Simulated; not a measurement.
# The cost of calculations on CH6N2Na

CH6N2Na (SMILES NC[NH2+][Na]) has 10 atoms, and is taken here with a charge of +1 and with spin multiplicity 1. A run at the CCSD(T)/def2-TZVP level (161 basis functions) needed 38 s, on 2 threads of an Intel Xeon Platinum 8488C (Sapphire Rapids). Every run below took under a minute.

Neighbour distances: Na–N 2.40 Å, C–N 1.41 to 1.50 Å, N–H 1.01 to 1.02 Å, C–H 1.10 Å. Single points, computed with an electronic-structure code. Hardware for each run: 2 threads of an Intel Xeon Platinum 8488C (Sapphire Rapids).

| Method | Basis | Energy (hartree) | Wall time | Notes |
| --- | --- | --- | --- | --- |
| r²SCAN-D4 | def2-SVP (87 functions) | −313.05313 | 1.6 s | no search from other starts |
| HF | STO-3G (30 functions) | −308.18605 | 0.29 s |  |

No cost ratio is given, since the runs differ in settings.

Another geometry was used too. Neighbour distances: Na–N 2.34 Å, C–N 1.41 to 1.51 Å, N–H 1.02 to 1.03 Å, C–H 1.10 Å. Single point, run with an electronic-structure code. Settings: def2-TZVP (161 functions). CCSD(T) (4 frozen orbitals) took 38 s on 2 threads of an Intel Xeon Platinum 8488C (Sapphire Rapids). Result: energy −312.83577 hartree, correlation energy −0.81628 hartree.

The CCSD(T)/def2-TZVP run was launched with `dft run input.yaml --threads 2 --pin off --max-ram 4350MiB --events-out events.jsonl --progress --plain --runs-dir runs`.

Times are wall-clock times, each measured once on a shared host, where other jobs can slow it. The program was a development build of December 2026, and later builds may differ in speed. Unless noted, its times include a search for a lower state from other starts. Results belong to these settings; their convergence is not shown here.
